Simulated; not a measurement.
# Timings for C6H4O2Se: r²SCAN and PBE0

C6H4O2Se (SMILES O=Cc1cccc(=O)[se]1) has 13 atoms, and is taken here as neutral and with spin multiplicity 3, which need not be its ground state. A run at the PBE0/def2-SVPD level (239 basis functions) finished in 26 s, on 4 threads of an Arm Neoverse V1. Every run below took under a minute.

Neighbour distances: C–Se 1.86 to 1.95 Å, C–O 1.20 Å, C–C 1.36 to 1.48 Å, C–H 1.09 to 1.12 Å. Single point, run with an electronic-structure code. Settings: def2-SVPD (239 functions); unrestricted. PBE0 took 26 s on 4 threads of an Arm Neoverse V1. Result: energy −2781.67583 hartree.

Another geometry was used too. Neighbour distances: C–Se 1.87 to 1.97 Å, C–O 1.20 Å, C–C 1.36 to 1.46 Å, C–H 1.08 to 1.10 Å. Single point, run with an electronic-structure code. Settings: def2-SVP (164 functions); unrestricted; no search from other starts. r²SCAN-D4 took 6.9 s on 4 threads of an Arm Neoverse V1. Result: energy −2782.16353 hartree.

The PBE0/def2-SVPD run was launched with `dft run input.yaml --threads 4 --pin off --max-ram 7830MiB --events-out events.jsonl --progress --plain --runs-dir runs`.

Times are wall-clock times, each measured once on a host shared with other jobs, which makes it rough. The times of the program are those of a development build of December 2026. Unless noted, its times include a search for a lower state from other starts. The results hold for the settings shown, and need not be converged.
